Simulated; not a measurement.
# What PBE and PBE0 cost for Ge2H3

Ge2H3 has 5 atoms, and is taken here with a charge of +1 and with spin multiplicity 1. A run at the PBE0-D4/def2-TZVP level (114 basis functions) finished in 1.4 s, on 2 threads of an Arm Neoverse V2, building on an earlier run. Every run below took under ten seconds.

Neighbour distances: Ge–Ge 2.39 Å, Ge–H 1.53 to 1.81 Å. Single points, computed with an electronic-structure code. Settings: def2-TZVP (114 functions); no search from other starts; started from an earlier run. Each run used 2 threads of an Arm Neoverse V2.

| Method | Energy (hartree) | HOMO–LUMO gap (eV) | Wall time |
| --- | --- | --- | --- |
| PBE-D4 | −4154.85071 | 1.96 | 1.1 s |
| PBE0-D4 | −4154.95313 | 3.78 | 1.4 s |

No ratio is drawn from the two times, because of a start from an earlier run.

The PBE0-D4 run was launched with `dft run in.yaml --threads 2 --pin off --events-out ev --progress --plain --max-ram 4352MiB`.

Each time is the wall time of a single run on a host shared with other jobs, which makes it rough. The times of the program are those of a development build of December 2026. Results belong to these settings; their convergence is not shown here.
